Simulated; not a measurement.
# NaCd48S48 at 2 levels of theory: results, times and hardware

The system is a supercell of composition NaCd48S48 with a charge of +1 per cell. A run at the HSE06 level (97 atoms, 1×1×1 shifted k mesh) finished in 95 s, on one NVIDIA GB200 GPU and 8 threads of an Arm Neoverse V2. Every run below took under five minutes.

Cell: 97 atoms, edges of 12.371, 14.284 and 13.421 Å, angles of 90°, 24.45 Å³ per atom. Single point with forces, populations and analysis of states, run with an electronic-structure code. Settings: plane waves to 420 eV with PAW; a 1×1×1 shifted k mesh; no spin polarisation; symmetry off. HSE06 took 95 s on one NVIDIA GB200 GPU and 8 threads of an Arm Neoverse V2. Result: gap 3.05 eV, largest force 0.071 eV/Å.

Starting cell: 97 atoms, edges of 12.371, 14.284 and 13.421 Å, angles of 90°, 24.45 Å³ per atom. Its atoms' positions may differ from those above. Relaxation of the atoms, run with an electronic-structure code. Further output: populations. Settings: plane waves to 420 eV with PAW; a 1×1×1 shifted k mesh; no spin polarisation; symmetry off. PBEsol took 7.7 s on one NVIDIA GB200 GPU and 8 threads of an Arm Neoverse V2. Result: gap 1.95 eV.

The HSE06 run was launched with `dft run in.yaml --threads 8 --pin off --max-ram 118750MiB --runs-dir r --events-out ev --progress --plain --backend cuda --devices 0, --max-vram 170GiB`.

Each time is the wall time of a single run on a host shared with other jobs, which makes it rough. Other jobs may have used the GPU too. The times of the program are those of a development build of December 2026. Gaps lie between the cell's highest filled and lowest empty level on the k mesh. Results belong to these settings; their convergence is not shown here.
